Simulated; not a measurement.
What PBE and PBE-QIDH cost for Cu4Br3

Cu4Br3 has 7 atoms, and is taken here with a charge of −1 and with spin multiplicity 1. A run at the PBE-QIDH/def2-TZVP level (324 basis functions) took 58 s, on 4 threads of an Arm Neoverse V1, building on an earlier run. Every run below took under a minute.

Neighbour distances: Cu–Br 2.30 to 2.43 Å, Cu–Cu 2.33 to 2.54 Å. Single points, computed with an electronic-structure code. Settings: def2-TZVP (324 functions); no search from other starts. Hardware for each run: 4 threads of an Arm Neoverse V1.

Method    Energy (hartree)  HOMO–LUMO gap (eV)  Wall time  Notes
PBE-D4    −14282.86907      1.59                11 s       started from an earlier run
PBE0-D4   −14283.10580      3.18                29 s
PBE-QIDH  −14281.02902      –                   58 s       63 frozen orbitals; started from an earlier run

No ratio to PBE-D4 is drawn for PBE0-D4 or PBE-QIDH, because of different settings or a start from an earlier run.

The PBE-QIDH run was launched with:
    dft run in.yaml --threads 4 --pin off --events-out ev --progress --plain --max-ram 6963MiB

Times are wall-clock times, each measured once on a host shared with other jobs, which makes it rough. The program was a development build of December 2026, and later builds may differ in speed. Results belong to these settings; their convergence is not shown here.
